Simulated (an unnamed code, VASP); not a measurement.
# Timings for Ge16Br4: HSE06 and more

The system is a slab of composition Ge16Br4. A run at the HSE06 level (20 atoms, 4×3×1 k mesh) needed 37 s in the unnamed code, on one NVIDIA GB300 GPU and 8 threads of an Arm Neoverse V2.

Starting cell: 20 atoms, edges of 8.023, 4.012 and 28.281 Å, angles of 90°. Relaxation of the atoms, run with the unnamed code. Settings: plane waves to 500 eV with PAW (an earlier set); a 4×8×1 k mesh; no spin polarisation. r²SCAN took 23 min on 4 threads of an Intel Xeon at 2.5 GHz (Skylake/Cascade Lake). Result: gap 0.93 eV.

Another structure of this composition: 20 atoms, edges of 4.013, 5.676 and 29.546 Å, angles of 90°. Single point with forces, populations and analysis of states, run with the unnamed code. Settings: plane waves to 420 eV with PAW; a 4×3×1 k mesh; no spin polarisation. HSE06 took 37 s on one NVIDIA GB300 GPU and 8 threads of an Arm Neoverse V2. Result: gap 0.94 eV, largest force 0.201 eV/Å.

Another structure of this composition: 20 atoms, edges of 8.148, 4.074 and 28.435 Å, angles of 90°. Single point with forces and stress, run with VASP 6.6.1. Settings: plane waves to 410 eV with PAW (Br, Ge_d); a 4×6×1 k mesh; no spin polarisation; PBE. Result: gap 0.42 eV, largest force 0.009 eV/Å.

The r²SCAN run was launched with `dft run input.yaml --threads 4 --pin off --max-ram 12288MiB --backend cpu --events-out ev --progress --plain --runs-dir out`.

Each time is the wall time of a single run on a shared host, where other jobs can slow it. Other jobs may have used the GPU too. The unnamed code was a development build of December 2026, and later builds may differ in speed. Gaps lie between the cell's highest filled and lowest empty level on the k mesh. Results belong to these settings; their convergence is not shown here.
